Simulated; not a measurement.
The cost of calculations on C2H6AlFSi

C2H6AlFSi has 11 atoms, and is taken here as neutral and with spin multiplicity 1. A run at the CCSD(T)/def2-TZVPP level (261 basis functions) took 1.9 min, on 4 threads of an Arm Neoverse V2.

Neighbour distances include: Al–Si 2.60 Å, Al–F 1.65 Å, Si–C 1.90 Å, Al–C 1.95 Å. Single points, computed with an electronic-structure code. Each run used 4 threads of an Arm Neoverse V2.

Method     Basis                       Energy (hartree)  Correlation energy (hartree)  HOMO–LUMO gap (eV)  Dipole (D)  Wall time  Notes
PBE-D4     def2-TZVPP (261 functions)  −711.27739        –                             4.81                0.79        2.3 s      also forces
r²SCAN-D4  def2-TZVPP (261 functions)  −711.62638        –                             5.36                0.73        4.5 s      also forces
PBE0-D4    def2-TZVPP (261 functions)  −711.34274        –                             6.81                –           2.7 s
ωB97M-V    def2-TZVPP (261 functions)  −711.66108        –                             10.61               0.78        11 s       also forces
ωB97X-V    def2-TZVPP (261 functions)  −711.62419        –                             11.08               –           7.5 s
B2PLYP     def2-TZVPP (261 functions)  −711.40071        –                             –                   –           4.9 s      13 frozen orbitals
MP2        def2-QZVPP (491 functions)  −710.57139        −0.85424                      –                   –           20 s       13 frozen orbitals
CCSD(T)    def2-TZVPP (261 functions)  −710.55717        −0.86433                      –                   –           1.9 min    13 frozen orbitals

With matching settings and hardware, r²SCAN-D4/def2-TZVPP took about 2.0 times as long as PBE-D4/def2-TZVPP, and ωB97M-V/def2-TZVPP about 4.8 times. No ratio to PBE-D4/def2-TZVPP is drawn for the other higher levels, since the runs differ in settings.

The CCSD(T)/def2-TZVPP run was launched with:
    dft run in.yaml --threads 4 --pin off --events-out ev --progress --plain --max-ram 10444MiB

Each time is the wall time of a single run on a host shared with other jobs, which makes it rough. The program was a development build of December 2026, and later builds may differ in speed. Unless noted, its times include a search for a lower state from other starts. The results hold for the settings shown, and need not be converged.
